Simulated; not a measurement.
# The cost of calculations on RbLiN2H4

The system is a periodic cell of composition RbLiN2H4. A run at the r²SCAN level (32 atoms, 4×7×3 k mesh) finished in 2.5 min, on 1 thread of an Arm Neoverse V1. Every run below took under five minutes.

Starting cell: 32 atoms, space group Pnma, edges of 7.808, 3.855 and 11.620 Å, angles of 90°, 10.93 Å³ per atom. Relaxation of the atoms, computed with an electronic-structure code. Further output: populations and field gradients. Settings: plane waves to 420 eV with PAW; a 4×7×3 k mesh; no spin polarisation. PBE took 3.8 min on 1 thread of an Arm Neoverse V1. Result: gap 2.45 eV.

Cell: 32 atoms, space group Pnma, edges of 7.808, 3.855 and 11.620 Å, angles of 90°, 10.93 Å³ per atom. Single point with forces, stress, populations, fields on a grid and field gradients, run with an electronic-structure code. Settings: plane waves to 500 eV with PAW; a 4×7×3 k mesh; no spin polarisation. r²SCAN took 2.5 min on 1 thread of an Arm Neoverse V1. Result: gap 2.99 eV, pressure −1.4 GPa, largest force 0.328 eV/Å.

The r²SCAN run was launched with `dft run input.yaml --threads 1 --pin off --max-ram 2560MiB --backend cpu --events-out ev --progress --plain --runs-dir out`.

Times are wall-clock times, each measured once on a shared host, where other jobs can slow it. The program was a development build of December 2026, and later builds may differ in speed. Gaps are read on the k mesh, which can miss the band edges. The results hold for the settings shown, and need not be converged.
